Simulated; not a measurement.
# Timings for Sr4Te4: PBE, PBE0 and more

Sr4Te4 has 8 atoms, and is taken here as neutral and with spin multiplicity 1. A run at the PBE0-D4/def2-TZVP level (332 basis functions) needed 42 s, on 4 threads of an Arm Neoverse N1.

Neighbour distances: Sr–Te 3.11 to 3.28 Å, Sr–Sr 4.03 to 4.26 Å. Single points, computed with an electronic-structure code. Settings: def2-TZVP (332 functions); no search from other starts; core potential. Each one ran with 4 threads of an Arm Neoverse N1.
- PBE-D4 (started from an earlier run): 20 s; energy −1195.47608 hartree, HOMO–LUMO gap 1.07 eV
- revPBE-D4 (started from an earlier run): 18 s; energy −1195.78063 hartree, HOMO–LUMO gap 1.08 eV
- PBE0-D4: 42 s; energy −1195.53843 hartree, HOMO–LUMO gap 2.27 eV

No ratio to PBE-D4 is drawn for PBE0-D4, since the runs differ in settings.

The PBE0-D4 run was launched with `dft run in.yaml --threads 4 --pin off --events-out ev --progress --plain --max-ram 6963MiB`.

Each time is the wall time of a single run on a shared host, where other jobs can slow it. The program was a development build of December 2026, and later builds may differ in speed. The results hold for the settings shown, and need not be converged.
